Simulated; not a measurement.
# Timings for CH3AlMg: r²SCAN, CCSD(T) and more

CH3AlMg (SMILES [CH2]1[Mg][AlH]1) has 6 atoms, and is taken here as neutral and with spin multiplicity 1. A run at the CCSD(T)/def2-TZVPP level (147 basis functions) finished in 16 s, on 2 threads of an Arm Neoverse V1. Every run below took under a minute.

Neighbour distances include: Mg–Al 2.58 Å, Al–C 1.92 Å, Mg–C 2.15 Å, Al–H 1.60 Å. Single points, run with an electronic-structure code. Each run used 2 threads of an Arm Neoverse V1.

| Method | Basis | Energy (hartree) | Correlation energy (hartree) | HOMO–LUMO gap (eV) | Dipole (D) | Wall time | Notes |
| --- | --- | --- | --- | --- | --- | --- | --- |
| PBE0 | def2-TZVPD (142 functions) | −482.08710 | – | 2.65 | 2.21 | 2.9 s | also forces |
| CCSD(T) | def2-TZVPP (147 functions) | −481.57379 | −0.50908 | – | – | 16 s | 7 frozen orbitals |

No cost ratio is given, since the runs differ in settings.

Another geometry was used too. Neighbour distances include: Mg–Al 2.54 Å, Al–C 1.95 Å, Mg–C 2.29 Å, Al–H 1.67 Å. Single point, computed with an electronic-structure code. Settings: def2-SVP (65 functions); no search from other starts. r²SCAN-D4 took 1.2 s on 2 threads of an Arm Neoverse V1. Result: energy −482.06104 hartree.

The CCSD(T)/def2-TZVPP run was launched with `dft run input.yaml --threads 2 --pin off --max-ram 4350MiB --events-out events.jsonl --progress --plain --runs-dir runs`.

Each time is the wall time of a single run on a host shared with other jobs, which makes it rough. The program was a development build of December 2026, and later builds may differ in speed. Unless noted, its times include a search for a lower state from other starts. Results belong to these settings; their convergence is not shown here.
